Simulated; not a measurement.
# CH6ClGe: results and run times by method

CH6ClGe has 9 atoms, and is taken here as neutral and with spin multiplicity 2. A geometry optimisation at the B3LYP-D4/def2-SVP level (94 basis functions) needed 35 s, on 2 threads of an Arm Neoverse V2. Every run below took under a minute.

Neighbour distances at the start: Ge–Cl 2.21 Å, Ge–H 1.54 Å, C–H 1.09 Å. No bond of normal length joins GeH3Cl and CH3, which come within 3.08 Å. Geometry optimisation, computed with an electronic-structure code. Settings: def2-SVP (94 functions); unrestricted. B3LYP-D4 took 35 s on 2 threads of an Arm Neoverse V2. Result: energy −2578.50476 hartree, dipole 1.91 D.

Neighbour distances at the start: Ge–Cl 2.20 Å, Ge–H 1.53 Å, C–H 1.08 Å. No bond of normal length joins GeH3Cl and CH3, which come within 2.99 Å. Geometry optimisation, run with an electronic-structure code. Settings: def2-SVP (94 functions); unrestricted. HF took 13 s on 2 threads of an Arm Neoverse V2. Result: energy −2575.77090 hartree, dipole 2.32 D.

The B3LYP-D4 run was launched with `dft run input.yaml --threads 2 --pin off --max-ram 3072MiB --backend cpu --events-out ev --progress --plain --runs-dir out`.

Each time is the wall time of a single run on a shared host, where other jobs can slow it. The program was a development build of December 2026, and later builds may differ in speed. Unless noted, its times include a search for a lower state from other starts. The results hold for the settings shown, and need not be converged.
